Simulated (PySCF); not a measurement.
# Timings for C7H6BN: revPBE, B3LYP and more

C7H6BN (SMILES N#CB1C=CC=CC=C1) has 15 atoms, and is taken here as neutral and with spin multiplicity 1. An NMR calculation at the B3LYP/pcSseg-1 level (183 basis functions) finished in 23 s in PySCF, on 1 thread of an Arm Neoverse V2. Every run below took under a minute.

Neighbour distances: C–N 1.15 Å, C–C 1.36 to 1.41 Å, B–C 1.52 to 1.53 Å, C–H 1.08 to 1.09 Å. NMR calculations, run with PySCF 2.14.0 (with in-house routines). Settings: density fitting. Each run used 1 thread of an Arm Neoverse V2.

| Method | Basis | Mean C shielding (ppm) | Mean H shielding (ppm) | HOMO–LUMO gap (eV) | Wall time | Notes |
| --- | --- | --- | --- | --- | --- | --- |
| revPBE | def2-SVP (156 functions) | 52.7 | 23.67 | 3.39 | 26 s | also field gradients and a triplet excitation |
| B3LYP | pcSseg-1 (183 functions) | 29.0 | 23.59 | 4.72 | 23 s |  |
| PBE0 | STO-3G (51 functions) | 113.0 | 24.46 | 5.90 | 4.5 s |  |

No ratio to revPBE/def2-SVP is drawn for B3LYP/pcSseg-1 or PBE0/STO-3G, since the runs differ in settings.

Each time is the wall time of a single run on a host shared with other jobs, which makes it rough. Results belong to these settings; their convergence is not shown here.
